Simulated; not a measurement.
# Timings for GaSiNH3: r²SCAN, PBE0 and more

GaSiNH3 (SMILES [SiH3][N][Ga]) has 6 atoms, and is taken here as neutral and with spin multiplicity 2. A run at the PBE0/def2-TZVPD level (161 basis functions) finished in 2.2 min, on 2 threads of an Arm Neoverse V1. Every run below took under five minutes.

Neighbour distances: Ga–N 1.91 Å, Si–N 1.69 Å, Si–H 1.47 Å. Single points, run with an electronic-structure code. Settings: unrestricted. Hardware for each run: 1 thread of an AMD EPYC (Zen 3).

| Method | Basis | Energy (hartree) | Wall time | Notes |
| --- | --- | --- | --- | --- |
| r²SCAN-D4 | def2-SVP (79 functions) | −2270.40556 | 35 s | no search from other starts |
| HF | STO-3G (35 functions) | −2242.08984 | 24 s |  |

No ratio is drawn from the two times, since the runs differ in settings. ⟨S²⟩ of the unrestricted determinant reaches 2.20, against 0.75 for a pure spin state.

Another geometry was used too. Neighbour distances: Ga–N 1.76 Å, Si–N 1.67 Å, Si–H 1.52 Å. Single point, run with an electronic-structure code. Settings: def2-TZVPD (161 functions); unrestricted. PBE0 took 2.2 min on 2 threads of an Arm Neoverse V1. Result: energy −2270.43475 hartree.

The PBE0/def2-TZVPD run was launched with `dft run input.yaml --threads 2 --pin off --max-ram 4350MiB --events-out events.jsonl --progress --plain --runs-dir runs`.

Each time is the wall time of a single run on a host shared with other jobs, which makes it rough. The program was a development build of December 2026, and later builds may differ in speed. Unless noted, its times include a search for a lower state from other starts. The results hold for the settings shown, and need not be converged.
